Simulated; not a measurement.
The cost of calculations on CH6Al2BF

CH6Al2BF has 11 atoms, and is taken here as neutral and with spin multiplicity 1. A run at the r²SCAN-D4/def2-SVP level (108 basis functions) needed 2.0 s, on 2 threads of an Arm Neoverse V2. Every run below took under ten seconds.

Neighbour distances include: Al–Al 2.82 Å, Al–F 1.66 Å, Al–C 2.08 Å, Al–B 2.10 to 2.25 Å. Single points, computed with an electronic-structure code. Hardware for each run: 2 threads of an Arm Neoverse V2.

Method     Basis                     Energy (hartree)  Wall time  Notes
r²SCAN-D4  def2-SVP (108 functions)  −650.86336        2.0 s      no search from other starts
HF         STO-3G (39 functions)     −641.32400        0.14 s

No cost ratio is given, since the runs differ in settings.

The r²SCAN-D4/def2-SVP run was launched with:
    dft run input.yaml --threads 2 --pin off --max-ram 4350MiB --events-out events.jsonl --progress --plain --runs-dir runs

Each time is the wall time of a single run on a host shared with other jobs, which makes it rough. The times of the program are those of a development build of December 2026. Unless noted, its times include a search for a lower state from other starts. Results belong to these settings; their convergence is not shown here.
